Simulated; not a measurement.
# What PBE and B3LYP cost for CH2NaO

CH2NaO has 5 atoms, and is taken here with a charge of −1 and with spin multiplicity 1. A run at the B3LYP-D4/def2-TZVPPD level (146 basis functions) finished in 3.6 s, on 2 threads of an Intel Xeon Platinum 8259CL (Cascade Lake).

Neighbour distances: Na–C 2.53 Å, C–O 1.37 Å, O–H 0.96 Å, C–H 1.12 Å. The geometry need not be a minimum. Single points, computed with an electronic-structure code. Settings: def2-TZVPPD (146 functions). Each one ran with 2 threads of an Intel Xeon Platinum 8259CL (Cascade Lake).
- PBE-D4: 4.3 s; energy −276.53882 hartree
- r²SCAN-D4: 6.0 s; energy −276.67966 hartree
- B3LYP-D4: 3.6 s; energy −276.79778 hartree
- PBE0-D4: 2.6 s; energy −276.53985 hartree, HOMO–LUMO gap 1.26 eV
- ωB97M-V: 10 s; energy −276.70150 hartree

On like hardware and at like settings, r²SCAN-D4 took about 1.4 times as long as PBE-D4, and ωB97M-V about 2.3 times. The highest filled level lies above zero in at least one run, where the extra charge is then held only by the finite basis.

The B3LYP-D4 run was launched with `dft run in.yaml --threads 2 --pin off --events-out ev --progress --plain --max-ram 4352MiB`.

Each time is the wall time of a single run on a shared host, where other jobs can slow it. The program was a development build of December 2026, and later builds may differ in speed. Unless noted, its times include a search for a lower state from other starts. Results belong to these settings; their convergence is not shown here.
